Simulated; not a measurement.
CH5BO2Si at 8 levels of theory: results, times and hardware

CH5BO2Si (SMILES O=C([SiH3])BO) has 10 atoms, and is taken here as neutral and with spin multiplicity 1. A run at the CCSD(T)/def2-TZVPP level (236 basis functions) took 76 s, on 4 threads of an Arm Neoverse V2.

Neighbour distances include: Si–C 1.93 Å, C–O 1.22 Å, B–O 1.33 Å, B–C 1.63 Å. Single points, run with an electronic-structure code. Each one ran with 4 threads of an Arm Neoverse V2.

Method     Basis                       Energy (hartree)  Correlation energy (hartree)  HOMO–LUMO gap (eV)  Dipole (D)  Wall time  Notes
PBE-D4     def2-TZVPP (236 functions)  −505.61726        –                             1.83                0.95        1.8 s      also forces
r²SCAN-D4  def2-TZVPP (236 functions)  −505.87275        –                             2.20                1.07        3.3 s      also forces
B3LYP-D4   def2-TZVPP (236 functions)  −506.05849        –                             3.87                1.23        2.9 s      also forces
PBE0-D4    def2-TZVPP (236 functions)  −505.64996        –                             4.30                –           1.9 s
ωB97X-V    def2-TZVPP (236 functions)  −505.90092        –                             9.03                –           5.5 s
B2PLYP     def2-TZVPP (236 functions)  −505.73854        –                             –                   –           3.6 s      9 frozen orbitals
MP2        def2-QZVPP (448 functions)  −505.16797        −0.90785                      –                   –           14 s       9 frozen orbitals
CCSD(T)    def2-TZVPP (236 functions)  −505.15774        −0.91659                      –                   –           76 s       9 frozen orbitals

At the same numerical settings on the same kind of machine, r²SCAN-D4/def2-TZVPP took about 1.8 times as long as PBE-D4/def2-TZVPP, and B3LYP-D4/def2-TZVPP about 1.6 times. No ratio to PBE-D4/def2-TZVPP is drawn for the other higher levels, since the runs differ in settings.

Neighbour distances at the start include: Si–C 1.95 Å, C–O 1.24 Å, B–O 1.34 Å, B–C 1.64 Å. Geometry optimisations, run with an electronic-structure code.

Method     Basis                      Energy (hartree)  Dipole (D)  Wall time  Hardware
r²SCAN-D4  def2-SVP (99 functions)    −505.51659        1.01        77 s       1 thread, Arm Neoverse V2
PBE0-D4    def2-TZVP (191 functions)  −505.64784        1.19        24 s       4 threads, Arm Neoverse V2

No ratio is drawn from the two times, since the runs differ in hardware and settings.

The CCSD(T)/def2-TZVPP run was launched with:
    dft run in.yaml --threads 4 --pin off --events-out ev --progress --plain --max-ram 10444MiB

Times are wall-clock times, each measured once on a host shared with other jobs, which makes it rough. The times of the program are those of a development build of December 2026. Unless noted, its times include a search for a lower state from other starts. The results hold for the settings shown, and need not be converged.
